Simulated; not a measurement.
# C6H10O2 at 2 levels of theory: results, times and hardware

C6H10O2 (SMILES CCOC1=COCC1) has 18 atoms, and is taken here as neutral and with spin multiplicity 1. A run at the r²SCAN-D4/def2-SVP level (162 basis functions) finished in 2.5 s, on 4 threads of an Arm Neoverse V1. Every run below took under ten seconds.

Neighbour distances: C–O 1.36 to 1.43 Å, C–C 1.33 to 1.54 Å, C–H 1.07 to 1.10 Å. Single points, run with an electronic-structure code. Hardware for each run: 4 threads of an Arm Neoverse V1.
- r²SCAN-D4 (def2-SVP, 162 functions; no search from other starts): 2.5 s; energy −384.54907 hartree
- HF (STO-3G, 50 functions): 0.24 s; energy −377.93082 hartree

No ratio is drawn from the two times, since the runs differ in settings.

The r²SCAN-D4/def2-SVP run was launched with `dft run input.yaml --threads 4 --pin off --max-ram 8700MiB --events-out events.jsonl --progress --plain --runs-dir runs`.

Times are wall-clock times, each measured once on a shared host, where other jobs can slow it. The times of the program are those of a development build of December 2026. Unless noted, its times include a search for a lower state from other starts. The results hold for the settings shown, and need not be converged.
